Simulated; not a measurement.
Timings for C2H2NS: PBE, CCSD(T) and more

C2H2NS has 6 atoms, and is taken here with a charge of −1 and with spin multiplicity 1. A run at the CCSD(T)/def2-TZVPPD level (196 basis functions) needed 72 s, on 2 threads of an Arm Neoverse V1. Every run below took under five minutes.

Neighbour distances: C–S 1.81 to 2.10 Å, C–N 1.40 Å, C–C 1.29 Å, N–H 1.02 Å. Single points, computed with an electronic-structure code. Settings: def2-TZVPPD (196 functions). Each run used 2 threads of an Arm Neoverse V1.

Method     Energy (hartree)  Correlation energy (hartree)  HOMO–LUMO gap (eV)  Wall time  Notes
PBE-D4     −530.02177        –                             –                   2.6 s
r²SCAN-D4  −530.23993        –                             –                   6.5 s
B3LYP-D4   −530.37174        –                             –                   3.8 s
PBE0-D4    −530.05042        –                             3.71                3.8 s
ωB97M-V    −530.27845        –                             –                   12 s
CCSD(T)    −529.59671        −0.76236                      –                   72 s       8 frozen orbitals

On like hardware and at like settings, r²SCAN-D4 took about 2.5 times as long as PBE-D4, ωB97M-V about 4.6 times and CCSD(T) about 28 times.

The CCSD(T) run was launched with:
    dft run in.yaml --threads 2 --pin off --events-out ev --progress --plain --max-ram 4352MiB

Each time is the wall time of a single run on a host shared with other jobs, which makes it rough. The program was a development build of December 2026, and later builds may differ in speed. Unless noted, its times include a search for a lower state from other starts. The results hold for the settings shown, and need not be converged.
